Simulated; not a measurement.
# How long does r²SCAN take for CH6GeOS?

CH6GeOS (SMILES O[CH2][GeH2][SH]) has 10 atoms, and is taken here as neutral and with spin multiplicity 1. A run at the r²SCAN-D4/def2-SVP level (108 basis functions) took 2.4 s, on 2 threads of an Arm Neoverse V1. Every run below took under ten seconds.

Neighbour distances include: Ge–S 2.20 Å, Ge–C 2.00 Å, C–O 1.42 Å, Ge–H 1.51 Å. Single points, computed with an electronic-structure code. Each one ran with 2 threads of an Arm Neoverse V1.
- r²SCAN-D4 (def2-SVP, 108 functions; no search from other starts): 2.4 s; energy −2591.56791 hartree
- HF (STO-3G, 43 functions): 0.22 s; energy −2559.68972 hartree

No ratio is drawn from the two times, since the runs differ in settings.

The r²SCAN-D4/def2-SVP run was launched with `dft run input.yaml --threads 2 --pin off --max-ram 4350MiB --events-out events.jsonl --progress --plain --runs-dir runs`.

Times are wall-clock times, each measured once on a host shared with other jobs, which makes it rough. The times of the program are those of a development build of December 2026. Unless noted, its times include a search for a lower state from other starts. Results belong to these settings; their convergence is not shown here.
